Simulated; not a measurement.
# How long does B3LYP take for CH2BFN?

CH2BFN has 6 atoms, and is taken here with a charge of −1 and with spin multiplicity 1. A geometry optimisation at the B3LYP/def2-SVP level (66 basis functions) needed 20 s, on 1 thread of an Arm Neoverse V1.

Neighbour distances at the start include: B–F 1.42 Å, C–N 1.27 Å, B–N 1.33 Å, C–H 1.16 Å. Geometry optimisation, computed with an electronic-structure code. Settings: def2-SVP (66 functions). B3LYP took 20 s on 1 thread of an Arm Neoverse V1. Result: energy −218.62134 hartree.

Neighbour distances at the start include: B–F 1.44 Å, C–N 1.40 Å, B–N 1.13 Å, C–H 1.12 Å. Geometry optimisation, run with an electronic-structure code. Settings: def2-SVP (66 functions). PBE-D4 took 59 s on 2 threads of an AMD EPYC. Result: energy −218.36951 hartree.

The B3LYP run was launched with `dft run input.yaml --threads 1 --pin off --max-ram 2048MiB --backend cpu --events-out ev --progress --plain --runs-dir out`.

Times are wall-clock times, each measured once on a shared host, where other jobs can slow it. The times of the program are those of a development build of December 2026. Unless noted, its times include a search for a lower state from other starts. Results belong to these settings; their convergence is not shown here.
